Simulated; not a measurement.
# Timings for Ca2MgPt2: LDA and r²SCAN

The system is a crystal of composition Ca2MgPt2. A run at the r²SCAN level (5 atoms, 10×10×10 k mesh) finished in 2.2 min, on 2 threads of an AMD EPYC (Zen 3). Every run below took under five minutes.

Cell: 5 atoms, space group Immm, edges of 4.292, 5.692 and 5.692 Å, angles of 61.8°, 67.9° and 67.9°, 22.02 Å³ per atom. Single points with forces, stress, Bader charges and fields on a grid, computed with an electronic-structure code. Settings: a 10×10×10 k mesh; no spin polarisation. Each run used 2 threads of an AMD EPYC (Zen 3).
- LDA (plane waves to 420 eV with PAW): 77 s; no gap, pressure −4.5 GPa, largest force 0.106 eV/Å
- r²SCAN (plane waves to 500 eV with PAW): 2.2 min; no gap, pressure −0.1 GPa, largest force 0.021 eV/Å

No cost ratio is given, since the runs differ in settings.

The r²SCAN run was launched with `dft run input.yaml --threads 2 --pin off --max-ram 4096MiB --backend cpu --events-out ev --progress --plain --runs-dir out`.

Each time is the wall time of a single run on a shared host, where other jobs can slow it. The program was a development build of December 2026, and later builds may differ in speed. Results belong to these settings; their convergence is not shown here.
